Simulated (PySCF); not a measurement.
# The cost of calculations on C5H6ClF

C5H6ClF (SMILES C=CC(Cl)=CCF) has 13 atoms, and is taken here as neutral and with spin multiplicity 1. An NMR calculation at the PBE0/pcSseg-1 level (156 basis functions) finished in 13 s in PySCF, on 1 thread of an Intel Xeon 6975P-C (Granite Rapids). Every run below took under a minute.

Neighbour distances: C–Cl 1.74 Å, C–F 1.37 Å, C–C 1.33 to 1.50 Å, C–H 1.08 to 1.10 Å. NMR calculations, computed with PySCF 2.14.0 (with in-house routines). Settings: density fitting.
- BLYP (IGLO-II, 203 functions): 28 s on 1 thread of an Arm Neoverse V1; mean C shielding 55.8 ppm, mean H shielding 26.36 ppm, HOMO–LUMO gap 3.60 eV
- PBE0 (pcSseg-1, 156 functions; continuum solvent, methanol; also field gradients): 13 s on 1 thread of an Intel Xeon 6975P-C (Granite Rapids); mean C shielding 61.4 ppm, mean H shielding 25.52 ppm, HOMO–LUMO gap 5.62 eV
- X3LYP (pcSseg-1, 156 functions; continuum solvent, cyclohexane): 15 s on 1 thread of an Arm Neoverse V1; mean C shielding 56.0 ppm, mean H shielding 25.83 ppm, HOMO–LUMO gap 5.33 eV

No ratio to BLYP/IGLO-II is drawn for PBE0/pcSseg-1 or X3LYP/pcSseg-1, since the runs differ in hardware or settings.

Times are wall-clock times, each measured once on a host shared with other jobs, which makes it rough. The results hold for the settings shown, and need not be converged.
